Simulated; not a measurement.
# Timings for CH3W: PBE, CCSDT(Q) and more

CH3W has 5 atoms, and is taken here with a charge of +1 and with spin multiplicity 5, which need not be its ground state. A run at the CCSDT(Q)/def2-TZVPP level (129 basis functions) needed 1.9 min, on one NVIDIA H100 GPU and 2 threads of an AMD EPYC 7R13 (Zen 3). Every run below took under five minutes.

Neighbour distances: W–C 2.01 Å, C–H 1.09 to 1.11 Å. Single points, run with an electronic-structure code. Settings: def2-TZVPP (129 functions); unrestricted; core potential.

| Method | Energy (hartree) | Correlation energy (hartree) | Wall time | Hardware | Notes |
| --- | --- | --- | --- | --- | --- |
| BLYP | −106.56751 | – | 6.5 s | 1 × NVIDIA H100 + 2 threads, AMD EPYC 7R13 (Zen 3) |  |
| PBE | −106.58463 | – | 9.5 s | 1 × NVIDIA H100 + 2 threads, AMD EPYC 7R13 (Zen 3) |  |
| r²SCAN | −106.62604 | – | 11 s | 1 × NVIDIA H100 + 2 threads, AMD EPYC 7R13 (Zen 3) |  |
| HF | −105.72294 | – | 13 s | 1 thread, AMD EPYC 7R13 (Zen 3) |  |
| B3LYP | −106.63237 | – | 8.0 s | 1 × NVIDIA H100 + 2 threads, AMD EPYC 7R13 (Zen 3) |  |
| PBE0 | −106.55182 | – | 5.5 s | 1 × NVIDIA H100 + 2 threads, AMD EPYC 7R13 (Zen 3) |  |
| ωB97M-V | −106.48528 | – | 9.0 s | 1 × NVIDIA H100 + 2 threads, AMD EPYC 7R13 (Zen 3) |  |
| B2PLYP | −106.37018 | – | 13 s | 1 × NVIDIA H100 + 2 threads, AMD EPYC 7R13 (Zen 3) | 5 frozen orbitals |
| RPA@PBE | −106.20257 | −0.51002 | 8.0 s | 1 × NVIDIA H100 + 2 threads, AMD EPYC 7R13 (Zen 3) | 5 frozen orbitals |
| CCSD(T) | −106.02481 | −0.30187 | 44 s | 1 × NVIDIA H100 + 2 threads, AMD EPYC 7R13 (Zen 3) | 5 frozen orbitals |
| CCSDT(Q) | −106.02623 | −0.30328 | 1.9 min | 1 × NVIDIA H100 + 2 threads, AMD EPYC 7R13 (Zen 3) | 5 frozen orbitals |

No ratio to PBE is drawn for the higher levels, because of searches for a lower state. CCSDT(Q) lies 1.42 millihartree below CCSD(T).

The CCSDT(Q) run was launched with `dft run in.yaml --threads 2 --pin off --events-out ev --progress --plain --max-ram 24576MiB --backend cuda --devices 0, --max-vram 18GiB`.

Each time is the wall time of a single run on a shared host, where other jobs can slow it. Other jobs may have used the GPU too. The program was a development build of December 2026, and later builds may differ in speed. Unless noted, its times include a search for a lower state from other starts. The results hold for the settings shown, and need not be converged.
